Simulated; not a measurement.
# Timings for CH8AlGeN: PBE, CCSD(T) and more

CH8AlGeN (SMILES [NH2][AlH][CH2][GeH3]) has 12 atoms, and is taken here as neutral and with spin multiplicity 1. A run at the CCSD(T)/def2-TZVPP level (264 basis functions) needed 3.4 min, on 4 threads of an Arm Neoverse V2. Every run below took under five minutes.

Neighbour distances include: Ge–C 1.95 Å, Al–N 1.77 Å, Al–C 1.95 Å, Ge–H 1.54 Å. Single points, computed with an electronic-structure code. Each one ran with 4 threads of an Arm Neoverse V2.

| Method | Basis | Energy (hartree) | Correlation energy (hartree) | HOMO–LUMO gap (eV) | Dipole (D) | Wall time | Notes |
| --- | --- | --- | --- | --- | --- | --- | --- |
| PBE-D4 | def2-TZVPP (264 functions) | −2416.60297 | – | 4.95 | 0.90 | 2.7 s | also forces |
| r²SCAN-D4 | def2-TZVPP (264 functions) | −2417.09420 | – | 5.57 | 0.89 | 5.5 s | also forces |
| B3LYP-D4 | def2-TZVPP (264 functions) | −2417.27960 | – | 6.61 | 0.85 | 5.5 s | also forces |
| PBE0-D4 | def2-TZVPP (264 functions) | −2416.69686 | – | 7.06 | – | 3.5 s |  |
| ωB97X-V | def2-TZVPP (264 functions) | −2416.92839 | – | 11.40 | – | 9.0 s |  |
| B2PLYP | def2-TZVPP (264 functions) | −2416.61404 | – | – | – | 6.0 s | 16 frozen orbitals |
| MP2 | def2-QZVPP (513 functions) | −2415.43751 | −1.03870 | – | – | 26 s | 16 frozen orbitals |
| CCSD(T) | def2-TZVPP (264 functions) | −2415.15669 | −0.81219 | – | – | 3.4 min | 16 frozen orbitals |

With matching settings and hardware, r²SCAN-D4/def2-TZVPP took about 2.0 times as long as PBE-D4/def2-TZVPP, and B3LYP-D4/def2-TZVPP about 2.0 times. No ratio to PBE-D4/def2-TZVPP is drawn for the other higher levels, since the runs differ in settings.

The CCSD(T)/def2-TZVPP run was launched with `dft run in.yaml --threads 4 --pin off --events-out ev --progress --plain --max-ram 10444MiB`.

Times are wall-clock times, each measured once on a shared host, where other jobs can slow it. The times of the program are those of a development build of December 2026. Unless noted, its times include a search for a lower state from other starts. Results belong to these settings; their convergence is not shown here.
